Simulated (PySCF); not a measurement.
# How long does PBE0 take for C7H10F2?

C7H10F2 (SMILES FC1CCCC2(F)CC12) has 19 atoms, and is taken here as neutral and with spin multiplicity 1. A run at the PBE0/def2-SVP level (176 basis functions) took 13 s in PySCF, on 1 thread of an Intel Xeon Platinum 8581C (Emerald Rapids).

Neighbour distances: C–F 1.38 to 1.39 Å, C–C 1.49 to 1.53 Å, C–H 1.08 to 1.10 Å. Single point, computed with PySCF 2.14.0 (with in-house routines). Settings: def2-SVP (176 functions); density fitting; continuum solvent, chloroform. PBE0 took 13 s on 1 thread of an Intel Xeon Platinum 8581C (Emerald Rapids). Result: energy −471.57040 hartree, HOMO–LUMO gap 9.57 eV, dipole 1.96 D.

The geometry is the same as above. NMR calculation, computed with PySCF 2.14.0 (with in-house routines). Settings: pcSseg-1 (203 functions); density fitting; continuum solvent, chloroform. KT2 took 28 s on 1 thread of an Intel Xeon Platinum 8581C (Emerald Rapids). Result: mean C shielding 141.0 ppm, mean H shielding 29.61 ppm, HOMO–LUMO gap 7.08 eV.

Times are wall-clock times, each measured once on a host shared with other jobs, which makes it rough. The results hold for the settings shown, and need not be converged.
